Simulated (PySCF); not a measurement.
C5H4Cl2O at 2 levels of theory: results, times and hardware

C5H4Cl2O (SMILES C#CC(C=O)C(Cl)Cl) has 12 atoms, and is taken here as neutral and with spin multiplicity 1. An NMR calculation at the PBE0/def2-SVPD level (209 basis functions) finished in 43 s in PySCF, on 1 thread of an Arm Neoverse N1. Every run below took under a minute.

Neighbour distances: C–Cl 1.78 Å, C–O 1.19 Å, C–C 1.20 to 1.53 Å, C–H 1.05 to 1.10 Å. NMR calculations, computed with PySCF 2.14.0 (with in-house routines). Settings: density fitting. Each one ran with 1 thread of an Arm Neoverse N1.

Method     Basis                      Mean C shielding (ppm)  Mean H shielding (ppm)  HOMO–LUMO gap (eV)  Wall time  Notes
CAM-B3LYP  3-21G (88 functions)       119.8                   27.66                   9.36                16 s       also field gradients
PBE0       def2-SVPD (209 functions)  99.5                    26.25                   6.44                43 s

No cost ratio is given, since the runs differ in settings.

Times are wall-clock times, each measured once on a host shared with other jobs, which makes it rough. Results belong to these settings; their convergence is not shown here.
